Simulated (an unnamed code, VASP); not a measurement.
# What r²SCAN cost for MgPb2Se3

The system is a crystal of composition MgPb2Se3. A relaxation of cell and atoms at the r²SCAN+rVV10 level (6 atoms, 6×6×2 k mesh) needed 44 min in VASP, with 1 MPI rank on an AMD EPYC (Zen 5).

Starting cell: 6 atoms, space group P-3m1, edges of 4.156, 4.156 and 10.319 Å, angles of 90°, 90° and 120°, 25.73 Å³ per atom. Relaxation of cell and atoms, computed with VASP 6.6.1. Settings: plane waves to 660 eV with PAW (Mg, Pb_d, Se); a 6×6×2 k mesh; no spin polarisation. r²SCAN+rVV10 took 44 min with 1 MPI rank on an AMD EPYC (Zen 5). Result: relaxed volume 26.10 Å³/atom, gap 0.63 eV.

The time of r²SCAN+rVV10 includes a first relaxation with PBE, which took 6.4 min.

Starting cell: 6 atoms, space group P1, edges of 4.158, 4.160 and 10.304 Å, angles of 90°, 89.7° and 120.2°, 25.66 Å³ per atom. Relaxation of cell and atoms, run with the unnamed code. Settings: plane waves to 420 eV with PAW; a 6×6×2 k mesh; no spin polarisation; PBEsol. Result: relaxed volume 25.72 Å³/atom, gap 0.30 eV.

Each step of the r²SCAN+rVV10 run was launched with `mpirun -np 1 vasp_std > vasp.out`.

Each time is the wall time of a single run on a shared host, where other jobs can slow it. Gaps are read on the k mesh, which can miss the band edges. The results hold for the settings shown, and need not be converged.
